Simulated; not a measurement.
Timings for CH9NOSi3: r²SCAN, CCSD(T) and more

CH9NOSi3 (SMILES O=C[SiH]([SiH3])N[SiH3]) has 15 atoms, and is taken here as neutral and with spin multiplicity 1. A run at the CCSD(T)/def2-SVP level (141 basis functions) needed 71 s, on 2 threads of an AMD EPYC (Zen 3). Every run below took under five minutes.

Neighbour distances include: Si–Si 2.36 Å, Si–N 1.73 to 1.76 Å, Si–C 1.93 Å, C–O 1.21 Å. Single points, run with an electronic-structure code. Hardware for each run: 2 threads of an AMD EPYC (Zen 3).

Method   Basis                       Energy (hartree)  Correlation energy (hartree)  Wall time  Notes
MP2      def2-TZVPP (345 functions)  −1040.31700       −0.97044                      41 s       18 frozen orbitals
CCSD(T)  def2-SVP (141 functions)    −1039.70828       −0.87809                      71 s       18 frozen orbitals

No cost ratio is given, since the runs differ in settings.

Another geometry was used too. Neighbour distances include: Si–Si 2.31 Å, Si–N 1.72 to 1.76 Å, Si–C 1.91 Å, C–O 1.21 Å. Single point, computed with an electronic-structure code. Settings: def2-SVP (141 functions); no search from other starts. r²SCAN-D4 took 6.6 s on 2 threads of an AMD EPYC (Zen 3). Result: energy −1041.40124 hartree, HOMO–LUMO gap 3.36 eV.

The CCSD(T)/def2-SVP run was launched with:
    dft run input.yaml --threads 2 --pin off --max-ram 5220MiB --events-out events.jsonl --progress --plain --runs-dir runs

Times are wall-clock times, each measured once on a host shared with other jobs, which makes it rough. The program was a development build of December 2026, and later builds may differ in speed. Unless noted, its times include a search for a lower state from other starts. The results hold for the settings shown, and need not be converged.
